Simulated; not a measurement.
# What HF and r²SCAN cost for C2H2FS

C2H2FS (SMILES F[CH+]C=S) has 6 atoms, and is taken here with a charge of +1 and with spin multiplicity 1. A run at the r²SCAN-D4/def2-SVP level (70 basis functions) took 2.8 s, on 1 thread of an AMD EPYC (Zen 3). Every run below took under ten seconds.

Neighbour distances: C–S 1.67 Å, C–F 1.29 Å, C–C 1.38 Å, C–H 1.09 Å. Single points, run with an electronic-structure code. Each one ran with 1 thread of an AMD EPYC (Zen 3).

| Method | Basis | Energy (hartree) | Wall time | Notes |
| --- | --- | --- | --- | --- |
| r²SCAN-D4 | def2-SVP (70 functions) | −574.66875 | 2.8 s | no search from other starts |
| HF | STO-3G (26 functions) | −566.87381 | 0.48 s |  |

No ratio is drawn from the two times, since the runs differ in settings.

The r²SCAN-D4/def2-SVP run was launched with `dft run input.yaml --threads 1 --pin off --max-ram 2610MiB --events-out events.jsonl --progress --plain --runs-dir runs`.

Times are wall-clock times, each measured once on a host shared with other jobs, which makes it rough. The times of the program are those of a development build of December 2026. Unless noted, its times include a search for a lower state from other starts. Results belong to these settings; their convergence is not shown here.
